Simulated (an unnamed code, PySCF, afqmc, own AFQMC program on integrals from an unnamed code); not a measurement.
# How long does CCSDT(Q) take for CH5N?

CH5N has 7 atoms, and is taken here as neutral and with spin multiplicity 1. A run at the CCSDT(Q)/cc-pVTZ level (130 basis functions) needed 18 s in the unnamed code, on one NVIDIA H100 GPU and 5 threads of an AMD EPYC 7R13 (Zen 3).

Neighbour distances: C–N 1.46 Å, N–H 1.02 Å, C–H 1.09 to 1.10 Å. Single points, run with the unnamed code.

| Method | Basis | Energy (hartree) | Correlation energy (hartree) | HOMO–LUMO gap (eV) | Dipole (D) | Wall time | Hardware | Notes |
| --- | --- | --- | --- | --- | --- | --- | --- | --- |
| BLYP | cc-pVTZ (130 functions) | −95.84593 | – | – | – | 4.2 s | 1 × NVIDIA H100 + 5 threads, AMD EPYC 7R13 (Zen 3) |  |
| PBE | cc-pVTZ (130 functions) | −95.76271 | – | 5.68 | – | 6.5 s | 1 × NVIDIA H100 + 5 threads, AMD EPYC 7R13 (Zen 3) |  |
| B97M-V | cc-pVTZ (130 functions) | −95.87986 | – | – | – | 10 s | 1 × NVIDIA H100 + 5 threads, AMD EPYC 7R13 (Zen 3) |  |
| r²SCAN | cc-pVTZ (130 functions) | −95.83201 | – | – | 1.29 | 8.0 s | 1 × NVIDIA H100 + 5 threads, AMD EPYC 7R13 (Zen 3) | also forces |
| HF | cc-pVTZ (130 functions) | −95.25276 | – | – | – | 0.73 s | 1 thread, AMD EPYC 7R13 (Zen 3) | unrestricted |
| B3LYP | cc-pVTZ (130 functions) | −95.89989 | – | – | – | 10 s | 1 × NVIDIA H100 + 5 threads, AMD EPYC 7R13 (Zen 3) |  |
| HSE06 | cc-pVTZ (130 functions) | −95.76991 | – | – | – | 7.0 s | 1 × NVIDIA H100 + 5 threads, AMD EPYC 7R13 (Zen 3) |  |
| ωB97X-V | cc-pVTZ (130 functions) | −95.86042 | – | – | – | 5.0 s | 1 × NVIDIA H100 + 5 threads, AMD EPYC 7R13 (Zen 3) |  |
| PBE-QIDH | cc-pVTZ (130 functions) | −95.76371 | – | – | – | 9.0 s | 1 × NVIDIA H100 + 5 threads, AMD EPYC 7R13 (Zen 3) | 2 frozen orbitals |
| RPA@PBE | cc-pVTZ (130 functions) | −95.91176 | −0.67705 | – | – | 10 s | 1 × NVIDIA H100 + 5 threads, AMD EPYC 7R13 (Zen 3) | 2 frozen orbitals |
| CCSD(T) | cc-pVTZ (130 functions) | −95.69667 | −0.44391 | – | – | 7.5 s | 1 × NVIDIA H100 + 5 threads, AMD EPYC 7R13 (Zen 3) | 2 frozen orbitals; also forces |
| CCSD(T) | cc-pVQZ (260 functions) | −95.72773 | −0.46754 | – | – | 8.5 s | 1 × NVIDIA H100 + 5 threads, AMD EPYC 7R13 (Zen 3) | 2 frozen orbitals |
| BCCD(T) | cc-pVTZ (130 functions) | −95.69673 | −0.44397 | – | – | 4.5 s | 1 × NVIDIA H100 + 5 threads, AMD EPYC 7R13 (Zen 3) | 2 frozen orbitals |
| CCSDT(Q) | cc-pVTZ (130 functions) | −95.69759 | −0.44484 | – | – | 18 s | 1 × NVIDIA H100 + 5 threads, AMD EPYC 7R13 (Zen 3) | 2 frozen orbitals |
| CCSDTQ | cc-pVDZ (53 functions) | −95.58735 | −0.36591 | – | – | 31 s | 1 × NVIDIA H100 + 5 threads, AMD EPYC 7R13 (Zen 3) | 2 frozen orbitals |
| full CI | STO-3G (15 functions) | −94.16541 | – | – | – | 4.8 s | 1 thread, AMD EPYC 7R13 (Zen 3) | 2 frozen orbitals |

No ratio to PBE/cc-pVTZ is drawn for the higher levels, because of different hardware or settings or a GPU on a shared host. CCSDT(Q)/cc-pVTZ lies 0.92 millihartree below CCSD(T)/cc-pVTZ.

Another geometry was used too. Neighbour distances: C–N 1.45 Å, N–H 1.01 Å, C–H 1.09 to 1.10 Å. Single points, computed with PySCF 2.14.0.

| Method | Basis | Energy (hartree) | Correlation energy (hartree) | HOMO–LUMO gap (eV) | Dipole (D) | Notes |
| --- | --- | --- | --- | --- | --- | --- |
| PBE | aug-cc-pVDZ (91 functions) | −95.73902 | – | 4.78 | 1.26 |  |
| r²SCAN | aug-cc-pVDZ (91 functions) | −95.80761 | – | 5.76 | 1.28 |  |
| B3LYP | aug-cc-pVDZ (91 functions) | −95.87365 | – | 6.29 | 1.30 |  |
| B2PLYP | aug-cc-pVDZ (91 functions) | −95.76369 | – | – | – | 2 frozen orbitals |
| MP2 | def2-SVPD (80 functions) | −95.49613 | −0.34243 | – | – | 2 frozen orbitals; also forces |
| CISD | STO-6G (15 functions) | −95.06825 | −0.12659 | – | – | 2 frozen orbitals |
| G₀W₀@BLYP | ANO-RCC-VTZP (130 functions) | – | – | 10.34 | – | sfX2C |
| CCSD(T) | aug-cc-pVDZ (91 functions) | −95.61322 | −0.38243 | – | – | 2 frozen orbitals |
| CCSDT | STO-6G (15 functions) | −95.07593 | −0.13427 | – | – | 2 frozen orbitals |

The GW gap is that between quasiparticle levels.

Neighbour distances at the start: C–N 1.45 Å, N–H 1.01 Å, C–H 1.09 to 1.10 Å. Geometry optimisations, run with the unnamed code.

| Method | Basis | Energy (hartree) | Correlation energy (hartree) | Dipole (D) | Wall time | Hardware | Notes |
| --- | --- | --- | --- | --- | --- | --- | --- |
| PBE-D4 | def2-TZVPP (132 functions) | −95.76946 | – | 1.29 | 7.4 s | 2 threads, Arm Neoverse V1 |  |
| r²SCAN-D4 | def2-TZVPP (132 functions) | −95.83600 | – | 1.32 | 11 s | 2 threads, Arm Neoverse V1 |  |
| B3LYP-D4 | def2-TZVPP (132 functions) | −95.90766 | – | 1.30 | 8.8 s | 2 threads, Arm Neoverse V1 |  |
| B2PLYP | def2-TZVPP (132 functions) | −95.81059 | – | – | 28 s | 2 threads, Arm Neoverse V1 | 2 frozen orbitals |
| MP2 | def2-TZVPP (132 functions) | −95.66076 | −0.40355 | – | 77 s | 2 threads, Intel Xeon at 2.5 GHz (Skylake/Cascade Lake) | 2 frozen orbitals |
| CCSD(T) | cc-pV(T+d)Z | −95.69673 | −0.44380 | – | 1.8 min | 4 threads, Arm Neoverse V2 | 2 frozen orbitals |

No ratio to PBE-D4/def2-TZVPP is drawn for the higher levels, because of different hardware or settings or possibly different numbers of steps.

Another geometry was used too. Neighbour distances: C–N 1.45 Å, N–H 1.02 Å, C–H 1.10 to 1.11 Å. Single point, computed with afqmc (an in-house AFQMC program). Settings: def2-TZVP (92 functions); 14 correlated electrons; integrals made beforehand. AFQMC/HF (phaseless, with the HF trial state; statistical error 1.22 millihartree) result: energy −95.68648 hartree.

The CCSDT(Q)/cc-pVTZ run was launched with `dft run in.yaml --threads 5 --pin off --events-out ev --progress --plain --max-ram 130560MiB --backend cuda --devices 0, --max-vram 75GiB`.

Each time is the wall time of a single run on a shared host, where other jobs can slow it. Other jobs may have used the GPU too. The times of the unnamed code are those of a development build of December 2026. Unless noted, its times include a search for a lower state from other starts. Results belong to these settings; their convergence is not shown here.
